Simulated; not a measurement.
# The cost of calculations on C2H2F3

C2H2F3 (SMILES FC[C+](F)F) has 7 atoms, and is taken here with a charge of +1 and with spin multiplicity 3, which need not be its ground state. A run at the PBE0/def2-TZVPD level (212 basis functions) took 2.6 min, on 1 thread of an Arm Neoverse N1. Every run below took under five minutes.

Neighbour distances: C–F 1.24 to 1.33 Å, C–C 1.48 Å, C–H 1.12 Å. Single point, run with an electronic-structure code. Settings: def2-TZVPD (212 functions); unrestricted. PBE0 took 2.6 min on 1 thread of an Arm Neoverse N1. Result: energy −376.14722 hartree.

Another geometry was used too. Neighbour distances: C–F 1.26 to 1.33 Å, C–C 1.45 Å, C–H 1.12 Å. Single point, computed with an electronic-structure code. Settings: def2-SVP (80 functions); unrestricted; no search from other starts. r²SCAN-D4 took 13 s on 1 thread of an Arm Neoverse N1. Result: energy −375.91004 hartree.

The PBE0/def2-TZVPD run was launched with `dft run input.yaml --threads 1 --pin off --max-ram 2610MiB --events-out events.jsonl --progress --plain --runs-dir runs`.

Each time is the wall time of a single run on a shared host, where other jobs can slow it. The program was a development build of December 2026, and later builds may differ in speed. Unless noted, its times include a search for a lower state from other starts. The results hold for the settings shown, and need not be converged.
